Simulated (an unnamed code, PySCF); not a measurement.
# C2H7FO2Si: results and run times by method

C2H7FO2Si (SMILES CO[SiH](F)OC) has 13 atoms, and is taken here as neutral and with spin multiplicity 1. A run at the CCSD(T)/def2-TZVPP level (295 basis functions) needed 7.5 s in the unnamed code, on one NVIDIA H100 GPU and 2 threads of an AMD EPYC 7R13 (Zen 3).

Neighbour distances include: Si–F 1.59 Å, Si–O 1.61 to 1.62 Å, C–O 1.41 Å, Si–H 1.48 Å. Single points, computed with the unnamed code. Hardware for each run: one NVIDIA H100 GPU and 2 threads of an AMD EPYC 7R13 (Zen 3).

| Method | Basis | Energy (hartree) | Correlation energy (hartree) | HOMO–LUMO gap (eV) | Dipole (D) | Wall time | Notes |
| --- | --- | --- | --- | --- | --- | --- | --- |
| PBE-D4 | def2-TZVPP (295 functions) | −619.99122 | – | 7.31 | 2.34 | 2.3 s | also forces |
| r²SCAN-D4 | def2-TZVPP (295 functions) | −620.31925 | – | 8.22 | 2.41 | 2.4 s | also forces |
| B3LYP-D4 | def2-TZVPP (295 functions) | −620.54993 | – | 9.19 | 2.49 | 2.3 s | also forces |
| PBE0-D4 | def2-TZVPP (295 functions) | −620.03465 | – | 9.74 | – | 1.7 s |  |
| ωB97X-V | def2-TZVPP (295 functions) | −620.35464 | – | 14.14 | – | 2.5 s |  |
| B2PLYP | def2-TZVPP (295 functions) | −620.16684 | – | – | – | 3.8 s | 10 frozen orbitals |
| MP2 | def2-QZVPP (565 functions) | −619.52824 | −1.27869 | – | – | 4.1 s | 10 frozen orbitals |
| CCSD(T) | def2-TZVPP (295 functions) | −619.48651 | −1.26318 | – | – | 7.5 s | 10 frozen orbitals |

No ratio to PBE-D4/def2-TZVPP is drawn for the higher levels, because of different settings or a GPU on a shared host.

Another geometry was used too. Neighbour distances include: Si–F 1.60 Å, Si–O 1.61 to 1.62 Å, C–O 1.41 Å, Si–H 1.47 Å. Single points, run with PySCF 2.14.0. Each run used 1 thread of an Intel Xeon at 2.7 GHz.

| Method | Basis | Energy (hartree) | Correlation energy (hartree) | HOMO–LUMO gap (eV) | Dipole (D) | Notes |
| --- | --- | --- | --- | --- | --- | --- |
| HF | def2-SVPD (189 functions) | −617.72564 | – | 15.16 | 1.57 | also forces |
| M06-2X | def2-SVPD (189 functions) | −619.86947 | – | 11.02 | 1.51 | also forces |
| CCSD | cc-pVDZ (123 functions) | −619.02822 | −0.97984 | – | – | 10 frozen orbitals |

The CCSD(T)/def2-TZVPP run was launched with `dft run in.yaml --threads 2 --pin off --events-out ev --progress --plain --max-ram 20480MiB --backend cuda --devices 0, --max-vram 18GiB`.

Times are wall-clock times, each measured once on a shared host, where other jobs can slow it. Other jobs may have used the GPU too. The times of the unnamed code are those of a development build of December 2026. Unless noted, its times include a search for a lower state from other starts. The results hold for the settings shown, and need not be converged.
